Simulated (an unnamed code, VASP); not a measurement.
# KI at 12 levels of theory: results, times and hardware

The system is a crystal of composition KI. A run at the G₀W₀+BSE@PBE level (2 atoms, 6×6×6 k mesh) finished in 15 min in VASP, with 4 MPI ranks on an Intel Xeon Platinum 8259CL (Cascade Lake).

Cell: 2 atoms, space group Fm-3m, edges of 5.012 Å, angles of 60°, 44.52 Å³ per atom. Single points, run with the unnamed code. Settings: no spin polarisation.

| Method | Basis | k mesh | Gap (eV) | Pressure (GPa) | Correlation energy (eV/atom) | Notes |
| --- | --- | --- | --- | --- | --- | --- |
| PBE | PAW, 420 eV | 6×6×6 | 3.94 | 0.5 | – | also forces, stress and bands on a path |
| PBEsol | PAW, 420 eV | 4×4×4 | 3.80 | −0.4 | – | also forces and stress |
| r²SCAN | PAW, 500 eV | 6×6×6 | 4.59 | 0.0 | – | also forces, stress, bands on a path and fields on a grid |
| HSE06 | PAW, 420 eV | 4×4×4 | 4.94 | 0.3 | – | also forces and stress |
| PBE0 | PAW, 420 eV | 4×4×4 | 5.63 | 0.3 | – | also forces, stress and bands on a path |
| RPA@PBE | norm-conserving potentials, 952 eV | 4×4×4 | – | – | −11.734 | response to 211 eV, extrapolated |
| G₀W₀@HSE06 | PAW, 420 eV | 4×4×4 | 6.62 | – | – | 659 empty bands; screening to 220 eV; contour deformation |
| G₀W₀@LDA | PAW, 420 eV | 4×4×4 | 5.89 | – | – | 334 empty bands; screening to 140 eV; contour deformation |
| G₀W₀@PBE | PAW, 420 eV | 4×4×4 | 6.15 | – | – | 1212 empty bands; screening to 300 eV; contour deformation |

No ratio to PBE is drawn for the higher levels, since the runs differ in hardware or settings. From PBEsol to HSE06 the gap goes from 3.80 to 4.94 eV. The 6.62 eV of G₀W₀@HSE06 is a quasiparticle gap; its starting point has 4.94 eV.

Another cell: 2 atoms, space group Fm-3m, edges of 4.996 Å, angles of 60°, 44.09 Å³ per atom. Single points, computed with VASP 6.6.1. Settings: no spin polarisation.

| Method | Basis | k mesh | Gap (eV) | Lowest direct exciton (eV) | Pressure (GPa) | Wall time | Hardware | Notes |
| --- | --- | --- | --- | --- | --- | --- | --- | --- |
| PBE | PAW (I, K_sv), 520 eV | 4×4×4 | 3.96 | – | 0.6 | 14 s | 1 MPI rank, Intel Xeon Platinum 8488C (Sapphire Rapids) |  |
| r²SCAN | PAW (I, K_sv), 520 eV | 4×4×4 | 4.61 | – | 0.2 | 1.8 min | 1 MPI rank, Intel Xeon Platinum 8259CL (Cascade Lake) |  |
| HSE06 | PAW (I, K_sv), 520 eV | 4×4×4 | 4.95 | – | 0.4 | 11 min | 1 MPI rank, Intel Xeon Platinum 8259CL (Cascade Lake) |  |
| G₀W₀@PBE | PAW (I_GW, K_sv_GW), 300 eV | 3×3×3 | 6.07 | – | – | 21 s | 4 MPI ranks, AMD EPYC 9R45 (Zen 5) | 208 bands; screening to 100 eV; PRECFOCK = Fast |
| evGW₀@HSE06 | PAW (I_GW, K_sv_GW), 300 eV | 3×3×3 | 6.73 | – | – | 4.5 min | 4 MPI ranks, Intel Xeon Platinum 8488C (Sapphire Rapids) | 208 bands; screening to 100 eV; 4 iterations; PRECFOCK = Fast |
| evGW₀@SCAN | PAW (I_GW, K_sv_GW), 300 eV | 3×3×3 | 6.63 | – | – | 3.2 min | 4 MPI ranks, Intel Xeon Platinum 8488C (Sapphire Rapids) | 208 bands; screening to 100 eV; 4 iterations; PRECFOCK = Fast |
| G₀W₀+BSE@PBE | PAW (I_GW, K_sv_GW), 250 eV | 6×6×6 | 6.02 | 5.32 | – | 15 min | 4 MPI ranks, Intel Xeon Platinum 8259CL (Cascade Lake) | 108 bands; screening to 160 eV; BSE over 6 filled and 8 empty bands; PRECFOCK = Fast in GW |

No ratio to PBE is drawn for the higher levels, since the runs differ in hardware or settings. The gap is 0.99 eV wider with HSE06 than with PBE. The 6.07 eV of G₀W₀@PBE is a quasiparticle gap; its starting point has 3.96 eV. The exciton of G₀W₀+BSE@PBE is to be compared with that run's direct quasiparticle gap of 6.02 eV. The times of r²SCAN and HSE06 include a first step with PBE, which took 23 s and 15 s. Of the 15 min for G₀W₀+BSE@PBE, the GW step itself took 6.5 min and the BSE step took 7.8 min.

The starting cell is the same as just above. Relaxations of cell and atoms, computed with VASP 6.6.1. Settings: plane waves to 600 eV with PAW (I, K_sv); no spin polarisation.

| Method | k mesh | Relaxed volume (Å³/atom) | Gap (eV) | Wall time | Hardware | Notes |
| --- | --- | --- | --- | --- | --- | --- |
| PBE | 8×8×8 | 46.44 | 3.85 | 2.3 min | 1 MPI rank, Intel Xeon Platinum 8488C (Sapphire Rapids) |  |
| r²SCAN | 8×8×8 | 44.76 | 4.57 | 4.1 min | 1 MPI rank, Intel Xeon Platinum 8559C (Emerald Rapids) |  |
| HSE06 | 4×4×4 | 45.66 | 4.89 | 2.6 min | 4 MPI ranks, Intel Xeon 6975P-C (Granite Rapids) | PRECFOCK = Fast |

No ratio to PBE is drawn for r²SCAN or HSE06, since the runs differ in hardware or settings. The cell relaxes to 44.76 Å³ per atom with r²SCAN, against 46.44 with PBE. The time of HSE06 includes a first step with PBE, which took 3.9 s. A busy host probably lengthened the run of HSE06.

Each step of the G₀W₀+BSE@PBE run was launched with `mpirun -np 4 vasp_std > vasp.out`.

Times are wall-clock times, each measured once on a host shared with other jobs, which makes it rough. Gaps are read on the k mesh, which can miss the band edges. The results hold for the settings shown, and need not be converged.
